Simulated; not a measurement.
# C5H4BF3S: results and run times by method

C5H4BF3S (SMILES Bc1csc(C(F)(F)F)c1) has 14 atoms, and is taken here as neutral and with spin multiplicity 1. A run at the CCSD(T)/def2-SVP level (164 basis functions) needed 3.7 min, on 2 threads of an Arm Neoverse V1. Every run below took under five minutes.

Neighbour distances include: C–S 1.71 to 1.75 Å, C–F 1.34 to 1.35 Å, C–C 1.37 to 1.50 Å, B–C 1.53 Å. Single points, run with an electronic-structure code. Each run used 2 threads of an Arm Neoverse V1.

| Method | Basis | Energy (hartree) | Correlation energy (hartree) | Wall time | Notes |
| --- | --- | --- | --- | --- | --- |
| MP2 | def2-TZVPP (377 functions) | −914.20119 | −1.79325 | 40 s | 14 frozen orbitals |
| CCSD(T) | def2-SVP (164 functions) | −913.15744 | −1.50276 | 3.7 min | 14 frozen orbitals |

No ratio is drawn from the two times, since the runs differ in settings.

Another geometry was used too. Neighbour distances include: C–S 1.71 to 1.73 Å, C–F 1.34 to 1.35 Å, C–C 1.36 to 1.49 Å, B–C 1.54 Å. Single point, run with an electronic-structure code. Settings: def2-SVP (164 functions); no search from other starts. r²SCAN-D4 took 6.9 s on 2 threads of an Arm Neoverse V1. Result: energy −914.70438 hartree, HOMO–LUMO gap 4.10 eV.

The CCSD(T)/def2-SVP run was launched with `dft run input.yaml --threads 2 --pin off --max-ram 5220MiB --events-out events.jsonl --progress --plain --runs-dir runs`.

Times are wall-clock times, each measured once on a host shared with other jobs, which makes it rough. The program was a development build of December 2026, and later builds may differ in speed. Unless noted, its times include a search for a lower state from other starts. The results hold for the settings shown, and need not be converged.
